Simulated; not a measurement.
# CH4BO: results and run times by method

CH4BO (SMILES [BH2-]1CO1) has 7 atoms, and is taken here with a charge of −1 and with spin multiplicity 1. A run at the r²SCAN-D4/def2-SVPD level (95 basis functions) took 1.8 s, on 1 thread of an Intel Xeon Platinum 8259CL (Cascade Lake).

Neighbour distances include: C–O 1.41 Å, B–O 1.47 Å, B–C 1.55 Å, C–H 1.10 Å. Single points, computed with an electronic-structure code. Each one ran with 1 thread of an Intel Xeon Platinum 8259CL (Cascade Lake).
- r²SCAN-D4 (def2-SVPD, 95 functions; no search from other starts): 1.8 s; energy −140.41450 hartree
- HF (STO-3G, 19 functions): 0.16 s; energy −137.81888 hartree

No cost ratio is given, since the runs differ in settings.

The r²SCAN-D4/def2-SVPD run was launched with `dft run input.yaml --threads 1 --pin off --max-ram 2610MiB --events-out events.jsonl --progress --plain --runs-dir runs`.

Each time is the wall time of a single run on a shared host, where other jobs can slow it. The program was a development build of December 2026, and later builds may differ in speed. Unless noted, its times include a search for a lower state from other starts. The results hold for the settings shown, and need not be converged.
